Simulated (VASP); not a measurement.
# How long does HSE06 take for SnSi31?

The system is a periodic cell of composition SnSi31. A run at the HSE06 level (64 atoms, 1×1×1 k mesh) took 2.7 min in VASP, on one NVIDIA H100 GPU and 1 MPI rank on an AMD EPYC 7R13 (Zen 3).

Cell: 64 atoms, space group P-42m, edges of 10.946 Å, angles of 90°, 20.49 Å³ per atom. Single points with forces and stress, run with VASP 6.6.1. Settings: no spin polarisation.
- PBEsol (plane waves to 520 eV with PAW (Si, Sn_d); 1×1×1 shifted mesh; also fields on a grid): 6.6 min with 1 MPI rank on an Intel Xeon Platinum 8375C (Ice Lake); gap 1.88 eV, pressure 0.1 GPa, largest force 0.024 eV/Å
- HSE06 (plane waves to 400 eV with PAW (Si, Sn_d); 1×1×1 mesh; PRECFOCK = Fast): 2.7 min on one NVIDIA H100 GPU and 1 MPI rank on an AMD EPYC 7R13 (Zen 3); gap 1.21 eV, pressure 0.4 GPa, largest force 0.029 eV/Å

No cost ratio is given, since the runs differ in hardware and settings. The time of HSE06 includes a first step with PBE, which took 36 s. A busy host probably lengthened the run of HSE06.

Each step of the HSE06 run was launched with `mpirun -np 1 vasp_gam > vasp.out`.

Times are wall-clock times, each measured once on a host shared with other jobs, which makes it rough. Other jobs may have used the GPU too. Gaps are read on the k mesh, which can miss the band edges. Results belong to these settings; their convergence is not shown here.
